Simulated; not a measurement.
# The cost of calculations on C5H12OZn

C5H12OZn has 19 atoms, and is taken here as neutral and with spin multiplicity 1. A run at the CCSD(T)/def2-TZVPP level (418 basis functions) needed 41 s, on one NVIDIA H100 GPU and 5 threads of an AMD EPYC 7R13 (Zen 3).

Neighbour distances: Zn–C 1.96 Å, C–O 1.21 Å, C–C 1.50 Å, C–H 1.09 to 1.10 Å. No bond of normal length joins C2H6Zn and C3H6O, which come within 2.42 Å. The geometry need not be a minimum. Single points, run with an electronic-structure code.

| Method | Basis | Energy (hartree) | Correlation energy (hartree) | HOMO–LUMO gap (eV) | Wall time | Hardware | Notes |
| --- | --- | --- | --- | --- | --- | --- | --- |
| BLYP-D4 | def2-TZVPP (418 functions) | −2052.46797 | – | – | 12 s | 1 × NVIDIA H100 + 5 threads, AMD EPYC 7R13 (Zen 3) |  |
| PBE-D4 | def2-TZVPP (418 functions) | −2051.86450 | – | – | 11 s | 1 × NVIDIA H100 + 5 threads, AMD EPYC 7R13 (Zen 3) |  |
| B97M-V | def2-TZVPP (418 functions) | −2052.10938 | – | – | 18 s | 1 × NVIDIA H100 + 5 threads, AMD EPYC 7R13 (Zen 3) |  |
| r²SCAN-D4 | def2-TZVPP (418 functions) | −2052.30965 | – | – | 13 s | 1 × NVIDIA H100 + 5 threads, AMD EPYC 7R13 (Zen 3) |  |
| HF | STO-3G (60 functions) | −2025.02070 | – | – | 8.5 s | 5 threads, AMD EPYC 7R13 (Zen 3) |  |
| B3LYP-D4 | def2-TZVPP (418 functions) | −2052.56860 | – | – | 10 s | 1 × NVIDIA H100 + 5 threads, AMD EPYC 7R13 (Zen 3) |  |
| PBE0-D4 | def2-TZVPP (418 functions) | −2051.91248 | – | 5.44 | 12 s | 1 × NVIDIA H100 + 5 threads, AMD EPYC 7R13 (Zen 3) |  |
| ωB97M-V | def2-TZVPP (418 functions) | −2052.24238 | – | – | 13 s | 1 × NVIDIA H100 + 5 threads, AMD EPYC 7R13 (Zen 3) |  |
| B2PLYP | def2-TZVPP (418 functions) | −2051.95961 | – | – | 13 s | 1 × NVIDIA H100 + 5 threads, AMD EPYC 7R13 (Zen 3) | 15 frozen orbitals |
| MP2 | def2-QZVPP (802 functions) | −2050.88074 | −1.73910 | – | 13 s | 1 × NVIDIA H100 + 5 threads, AMD EPYC 7R13 (Zen 3) | 15 frozen orbitals |
| RPA@PBE | def2-TZVPP (418 functions) | −2051.48057 | −2.49426 | – | 15 s | 1 × NVIDIA H100 + 5 threads, AMD EPYC 7R13 (Zen 3) | 15 frozen orbitals |
| CCSD(T) | def2-TZVPP (418 functions) | −2050.78909 | −1.70176 | – | 41 s | 1 × NVIDIA H100 + 5 threads, AMD EPYC 7R13 (Zen 3) | 15 frozen orbitals |

No ratio to PBE-D4/def2-TZVPP is drawn for the higher levels, because of different settings or a GPU on a shared host. A busy host probably lengthened several of these runs.

The CCSD(T)/def2-TZVPP run was launched with `dft run in.yaml --threads 5 --pin off --events-out ev --progress --plain --max-ram 66560MiB --backend cuda --devices 0, --max-vram 37GiB`.

Each time is the wall time of a single run on a shared host, where other jobs can slow it. Other jobs may have used the GPU too. The times of the program are those of a development build of December 2026. Unless noted, its times include a search for a lower state from other starts. Results belong to these settings; their convergence is not shown here.
